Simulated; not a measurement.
# Be7O7: results and run times by method

Be7O7 has 14 atoms, and is taken here with a charge of −1 and with spin multiplicity 2. A run at the PBE0-D4/def2-SVP level (161 basis functions) needed 4.1 s, on 4 threads of an Intel Xeon Platinum 8581C (Emerald Rapids). Every run below took under ten seconds.

Neighbour distances: Be–O 1.39 to 1.57 Å. Single points, computed with an electronic-structure code. Settings: def2-SVP (161 functions); unrestricted; no search from other starts. Each run used 4 threads of an Intel Xeon Platinum 8581C (Emerald Rapids).
- PBE-D4 (started from an earlier run): 2.9 s; energy −629.38456 hartree
- PBE0-D4: 4.1 s; energy −629.38583 hartree
- r²SCANh-D4 (started from an earlier run): 6.0 s; energy −629.76960 hartree

No ratio to PBE-D4 is drawn for PBE0-D4 or r²SCANh-D4, because of different settings or a start from an earlier run. The highest filled level lies above zero in at least one run, where the extra charge is then held only by the finite basis.

The PBE0-D4 run was launched with `dft run in.yaml --threads 4 --pin off --events-out ev --progress --plain --max-ram 4787MiB`.

Each time is the wall time of a single run on a host shared with other jobs, which makes it rough. The times of the program are those of a development build of December 2026. The results hold for the settings shown, and need not be converged.
